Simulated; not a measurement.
CH2FNSSi: results and run times by method

CH2FNSSi has 7 atoms, and is taken here as neutral and with spin multiplicity 3, which need not be its ground state. A run at the CCSD(T)/cc-pVDZ level (88 basis functions) needed 2.1 min, on 1 thread of an Arm Neoverse V2. Every run below took under five minutes.

Neighbour distances include: Si–S 2.17 Å, C–S 1.78 Å, Si–N 1.75 Å, Si–C 2.19 Å. Single points, run with an electronic-structure code. Settings: cc-pVDZ (88 functions); unrestricted. Hardware for each run: 1 thread of an Arm Neoverse V2.

Method   Energy (hartree)  Correlation energy (hartree)  Wall time  Notes
PBE      −880.89824        –                             57 s
revPBE   −881.22888        –                             59 s
r²SCAN   −881.27838        –                             88 s
HF       −879.22998        –                             13 s
B3LYP    −881.44567        –                             41 s
PBE0     −880.95959        –                             33 s
ωB97X    −881.35372        –                             2.4 min
B2PLYP   −880.97813        –                             50 s       13 frozen orbitals
MP2      −879.87196        −0.64198                      13 s       13 frozen orbitals
CCSD(T)  −879.94561        −0.71563                      2.1 min    13 frozen orbitals

No ratio to PBE is drawn for the higher levels, because of different settings or searches for a lower state. MP2 gives 90 % of the correlation energy of CCSD(T).

The CCSD(T) run was launched with:
    dft run in.yaml --threads 1 --pin off --max-ram 2610MiB --events-out events.jsonl --progress --plain --runs-dir runs

Each time is the wall time of a single run on a shared host, where other jobs can slow it. The times of the program are those of a development build of December 2026. Unless noted, its times include a search for a lower state from other starts. Results belong to these settings; their convergence is not shown here.
